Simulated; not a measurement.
# What r²SCAN and CCSD(T) cost for C3H5NSi

C3H5NSi (SMILES N#CC=C[SiH3]) has 10 atoms, and is taken here as neutral and with spin multiplicity 1. A run at the CCSD(T)/def2-SVP level (99 basis functions) needed 6.9 s, on 2 threads of an Arm Neoverse V2. Every run below took under ten seconds.

Neighbour distances include: Si–C 1.88 Å, C–N 1.16 Å, C–C 1.35 to 1.43 Å, Si–H 1.49 Å. Single points, run with an electronic-structure code. Each one ran with 2 threads of an Arm Neoverse V2.
- MP2 (def2-TZVPP, 236 functions; 9 frozen orbitals): 6.3 s; energy −460.71535 hartree, correlation energy −0.77926 hartree
- CCSD(T) (def2-SVP, 99 functions; 9 frozen orbitals): 6.9 s; energy −460.35071 hartree, correlation energy −0.71196 hartree

No cost ratio is given, since the runs differ in settings.

Another geometry was used too. Neighbour distances include: Si–C 1.88 Å, C–N 1.15 Å, C–C 1.34 to 1.41 Å, Si–H 1.46 Å. Single point, computed with an electronic-structure code. Settings: def2-SVP (99 functions); no search from other starts. r²SCAN-D4 took 1.8 s on 2 threads of an Arm Neoverse V2. Result: energy −461.16845 hartree, HOMO–LUMO gap 4.76 eV.

The CCSD(T)/def2-SVP run was launched with `dft run input.yaml --threads 2 --pin off --max-ram 5220MiB --events-out events.jsonl --progress --plain --runs-dir runs`.

Times are wall-clock times, each measured once on a host shared with other jobs, which makes it rough. The program was a development build of December 2026, and later builds may differ in speed. Unless noted, its times include a search for a lower state from other starts. The results hold for the settings shown, and need not be converged.
